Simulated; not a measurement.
What PBE and CCSD(T) cost for KF2

KF2 has 3 atoms, and is taken here as neutral and with spin multiplicity 2. A run at the CCSD(T)/def2-TZVPP level (95 basis functions) finished in 5.5 s, on 4 threads of an Arm Neoverse V1, building on an earlier run.

Neighbour distances: K–F 2.29 Å. Single points, computed with an electronic-structure code. Settings: unrestricted. Hardware for each run: 4 threads of an Arm Neoverse V1.

Method      Basis                      Energy (hartree)  Correlation energy (hartree)  Wall time  Notes
PBE-D4      def2-TZVP (95 functions)   −799.28094        –                             0.95 s     no search from other starts; started from an earlier run
r²SCAN-D4   def2-TZVP (95 functions)   −799.56075        –                             5.5 s      no search from other starts; started from an earlier run
HF          6-31G (45 functions)       −797.92354        –                             0.50 s     no search from other starts
HSE06-D4    def2-TZVP (95 functions)   −799.28482        –                             3.1 s      no search from other starts; started from an earlier run
PBE0-D4     def2-TZVP (95 functions)   −799.29982        –                             3.8 s      started from an earlier run
r²SCANh-D4  def2-TZVP (95 functions)   −799.54064        –                             6.5 s      no search from other starts; started from an earlier run
PBE-QIDH    def2-TZVP (95 functions)   −799.13638        –                             3.9 s      7 frozen orbitals; no search from other starts; started from an earlier run
MP2         def2-TZVP (95 functions)   −798.70195        −0.63219                      0.70 s     7 frozen orbitals; no search from other starts; started from an earlier run
RPA@PBE     def2-TZVP (95 functions)   −799.08924        −1.10164                      1.4 s      7 frozen orbitals; no search from other starts; started from an earlier run
CCSD(T)     def2-TZVPP (95 functions)  −798.74022        −0.67046                      5.5 s      7 frozen orbitals; no search from other starts; started from an earlier run

No ratio to PBE-D4/def2-TZVP is drawn for the higher levels, because of different settings or a start from an earlier run.

The CCSD(T)/def2-TZVPP run was launched with:
    dft run in.yaml --threads 4 --pin off --events-out ev --progress --plain --max-ram 3916MiB

Times are wall-clock times, each measured once on a host shared with other jobs, which makes it rough. The program was a development build of December 2026, and later builds may differ in speed. Unless noted, its times include a search for a lower state from other starts. The results hold for the settings shown, and need not be converged.
